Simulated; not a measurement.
What PBE and CCSDT(Q) cost for CH2Mo

CH2Mo has 4 atoms, and is taken here with a charge of +1 and with spin multiplicity 4, which need not be its ground state. A run at the CCSDT(Q)/def2-SVP level (55 basis functions) finished in 3.6 min, on 1 thread of an Arm Neoverse N1.

Neighbour distances: Mo–C 1.87 Å, C–H 1.10 Å. Single points, computed with an electronic-structure code. Settings: def2-SVP (55 functions); unrestricted; core potential. Each one ran with 1 thread of an Arm Neoverse N1.

Method     Energy (hartree)  Correlation energy (hartree)  Wall time  Notes
BLYP       −107.02198        –                             25 s
PBE        −107.03341        –                             21 s
r²SCAN     −107.07575        –                             37 s       also forces
HF         −106.22852        –                             6.5 s
B3LYP      −107.08908        –                             6.5 s
CAM-B3LYP  −106.98766        –                             11 s
PBE0       −107.00908        –                             7.0 s      also forces
B2PLYP     −106.83076        –                             11 s       5 frozen orbitals
RPA@PBE    −106.58269        −0.40748                      27 s       5 frozen orbitals
CCSD(T)    −106.46726        −0.23874                      58 s       5 frozen orbitals; also forces
CCSDT(Q)   −106.47094        −0.24241                      3.6 min    5 frozen orbitals

No ratio to PBE is drawn for the higher levels, because of different settings or searches for a lower state. ⟨S²⟩ of the unrestricted determinant reaches 4.52, against 3.75 for a pure spin state. CCSDT(Q) lies 3.68 millihartree below CCSD(T). The T1 diagnostic reaches 0.077, so coupled cluster is less dependable here than usual.

The CCSDT(Q) run was launched with:
    dft run in.yaml --threads 1 --pin off --events-out ev --progress --plain --max-ram 2393MiB

Times are wall-clock times, each measured once on a host shared with other jobs, which makes it rough. The program was a development build of December 2026, and later builds may differ in speed. Unless noted, its times include a search for a lower state from other starts. Results belong to these settings; their convergence is not shown here.
